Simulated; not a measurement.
# Timings for MgZn2: PBE, PBE0 and more

MgZn2 has 3 atoms, and is taken here as neutral and with spin multiplicity 1. A run at the PBE0/def2-TZVP level (128 basis functions) took 1.6 s, on 4 threads of an Arm Neoverse V1. Every run below took under ten seconds.

Neighbour distances: Zn–Zn 2.67 Å, Mg–Zn 2.80 Å. Single points, computed with an electronic-structure code. Settings: def2-TZVP (128 functions). Hardware for each run: 4 threads of an Arm Neoverse V1.
- PBE (no search from other starts; started from an earlier run): 1.0 s; energy −3758.20630 hartree, HOMO–LUMO gap 1.57 eV
- r²SCAN (no search from other starts; started from an earlier run): 2.2 s; energy −3758.78641 hartree, HOMO–LUMO gap 1.73 eV
- PBE0: 1.6 s; energy −3758.24825 hartree, HOMO–LUMO gap 2.65 eV

No ratio to PBE is drawn for r²SCAN or PBE0, because of different settings or a start from an earlier run.

The PBE0 run was launched with `dft run in.yaml --threads 4 --pin off --events-out ev --progress --plain --max-ram 3916MiB`.

Each time is the wall time of a single run on a host shared with other jobs, which makes it rough. The times of the program are those of a development build of December 2026. Unless noted, its times include a search for a lower state from other starts. The results hold for the settings shown, and need not be converged.
